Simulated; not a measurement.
Timings for SiP2H: PBE, CCSDT(Q) and more

SiP2H has 4 atoms, and is taken here as neutral and with spin multiplicity 2. A run at the CCSDT(Q)/cc-pVDZ level (59 basis functions) finished in 1.9 min, on 1 thread of an Arm Neoverse V1. Every run below took under five minutes.

Neighbour distances: P–P 1.92 Å, Si–P 2.17 Å, Si–H 1.53 Å. Single points, computed with an electronic-structure code. Settings: unrestricted. Hardware for each run: 1 thread of an Arm Neoverse V1.

Method    Basis                   Energy (hartree)  Correlation energy (hartree)  Wall time  Notes
PBE       cc-pVDZ (59 functions)  −972.26721        –                             6.0 s
r²SCAN    cc-pVDZ (59 functions)  −972.64553        –                             14 s
HF        cc-pVDZ (59 functions)  −970.91323        –                             3.2 s
B3LYP     cc-pVDZ (59 functions)  −972.77270        –                             3.7 s
PBE0      cc-pVDZ (59 functions)  −972.34036        –                             4.1 s
ωB97M-V   cc-pVDZ (59 functions)  −972.65449        –                             17 s
B2PLYP    cc-pVDZ (59 functions)  −972.32870        –                             4.8 s      15 frozen orbitals
MP2       6-31G (41 functions)    −970.89311        −0.12895                      1.6 s      15 frozen orbitals
RPA@PBE   cc-pVDZ (59 functions)  −971.41570        −0.54627                      11 s       15 frozen orbitals
CCSD(T)   cc-pVDZ (59 functions)  −971.26724        −0.35401                      17 s       15 frozen orbitals
CCSDT(Q)  cc-pVDZ (59 functions)  −971.27296        −0.35973                      1.9 min    15 frozen orbitals

No ratio to PBE/cc-pVDZ is drawn for the higher levels, because of different settings or searches for a lower state. ⟨S²⟩ of the unrestricted determinant reaches 1.38, against 0.75 for a pure spin state. CCSDT(Q)/cc-pVDZ lies 5.72 millihartree below CCSD(T)/cc-pVDZ. The T1 diagnostic reaches 0.076, so coupled cluster is less dependable here than usual.

The CCSDT(Q)/cc-pVDZ run was launched with:
    dft run in.yaml --threads 1 --pin off --events-out ev --progress --plain --max-ram 2393MiB

Times are wall-clock times, each measured once on a host shared with other jobs, which makes it rough. The times of the program are those of a development build of December 2026. Unless noted, its times include a search for a lower state from other starts. The results hold for the settings shown, and need not be converged.
